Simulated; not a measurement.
# Timings for Mg32BeO32: PBEsol and HSE06

The system is a supercell of composition Mg32BeO32 with a charge of +2 per cell. A run at the HSE06 level (65 atoms, 1×1×1 shifted k mesh) finished in 8.8 s, on one NVIDIA GB200 GPU and 8 threads of an Arm Neoverse V2. Every run below took under ten seconds.

Cell: 65 atoms, edges of 8.429 Å, angles of 90°, 9.21 Å³ per atom. Single point with forces, populations and analysis of states, computed with an electronic-structure code. Settings: plane waves to 420 eV with PAW; a 1×1×1 shifted k mesh; no spin polarisation; symmetry off. HSE06 took 8.8 s on one NVIDIA GB200 GPU and 8 threads of an Arm Neoverse V2. Result: gap 7.46 eV, largest force 0.133 eV/Å.

Starting cell: 65 atoms, edges of 8.429 Å, angles of 90°, 9.21 Å³ per atom. Its atoms' positions may differ from those above. Relaxation of the atoms, computed with an electronic-structure code. Further output: populations. Settings: plane waves to 420 eV with PAW; a 1×1×1 shifted k mesh; no spin polarisation; symmetry off. PBEsol took 3.6 s on one NVIDIA GB200 GPU and 8 threads of an Arm Neoverse V2. Result: gap 5.59 eV.

The HSE06 run was launched with `dft run in.yaml --threads 8 --pin off --max-ram 118750MiB --runs-dir r --events-out ev --progress --plain --backend cuda --devices 0, --max-vram 170GiB`.

Each time is the wall time of a single run on a host shared with other jobs, which makes it rough. Other jobs may have used the GPU too. The times of the program are those of a development build of December 2026. Gaps lie between the cell's highest filled and lowest empty level on the k mesh. The 1×1×1 mesh is coarse, and a denser one would cost more. The results hold for the settings shown, and need not be converged.
